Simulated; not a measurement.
# The cost of calculations on Cs2HgF4

The system is a crystal of composition Cs2HgF4. A relaxation of cell and atoms at the r²SCAN+rVV10 level (7 atoms, 4×4×6 k mesh) finished in 27 s, on 4 threads of an Arm Neoverse V1.

Starting cell: 7 atoms, space group P4/mmm, edges of 6.881, 6.881 and 3.812 Å, angles of 90°, 25.78 Å³ per atom. Relaxation of cell and atoms, run with an electronic-structure code. Settings: plane waves to 500 eV with PAW; a 4×4×6 k mesh; no spin polarisation. r²SCAN+rVV10 took 27 s on 4 threads of an Arm Neoverse V1. Result: relaxed volume 25.33 Å³/atom, gap 2.51 eV.

Starting cell: 7 atoms, space group P4/mmm, edges of 6.465, 6.465 and 3.752 Å, angles of 90°, 22.41 Å³ per atom. Relaxation of cell and atoms, computed with an electronic-structure code. Settings: plane waves to 420 eV with PAW; a 4×4×6 k mesh; no spin polarisation. PBEsol took 26 s on 4 threads of an Arm Neoverse V1. Result: relaxed volume 25.78 Å³/atom, gap 2.15 eV.

The r²SCAN+rVV10 run was launched with `dft run input.yaml --threads 4 --pin off --max-ram 4608MiB --backend cpu --events-out ev --progress --plain --runs-dir out`.

Each time is the wall time of a single run on a shared host, where other jobs can slow it. The times of the program are those of a development build of December 2026. Gaps are read on the k mesh, which can miss the band edges. The results hold for the settings shown, and need not be converged.
